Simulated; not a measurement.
# B33As31 at 2 levels of theory: results, times and hardware

The system is a supercell of composition B33As31 with a charge of −2 per cell. A run at the HSE06 level (64 atoms, 1×1×1 shifted k mesh) needed 16 s, on one NVIDIA GB200 GPU and 8 threads of an Arm Neoverse V2. Every run below took under a minute.

Cell: 64 atoms, edges of 9.536 Å, angles of 90°, 13.55 Å³ per atom. Single point with forces, populations and analysis of states, computed with an electronic-structure code. Settings: plane waves to 420 eV with PAW; a 1×1×1 shifted k mesh; no spin polarisation; symmetry off. HSE06 took 16 s on one NVIDIA GB200 GPU and 8 threads of an Arm Neoverse V2. Result: largest force 0.121 eV/Å.

At one k point in this cell, the results of HSE06 may be off.

Starting cell: 64 atoms, edges of 9.536 Å, angles of 90°, 13.55 Å³ per atom. Its atoms' positions may differ from those above. Relaxation of the atoms, computed with an electronic-structure code. Further output: populations. Settings: plane waves to 420 eV with PAW; a 1×1×1 shifted k mesh; no spin polarisation; symmetry off. PBEsol took 3.6 s on one NVIDIA GB200 GPU and 8 threads of an Arm Neoverse V2. Result: gap 1.74 eV.

The HSE06 run was launched with `dft run in.yaml --threads 8 --pin off --max-ram 118750MiB --runs-dir r --events-out ev --progress --plain --backend cuda --devices 0, --max-vram 170GiB`.

Times are wall-clock times, each measured once on a host shared with other jobs, which makes it rough. Other jobs may have used the GPU too. The program was a development build of December 2026, and later builds may differ in speed. Gaps lie between the cell's highest filled and lowest empty level on the k mesh. The results hold for the settings shown, and need not be converged.
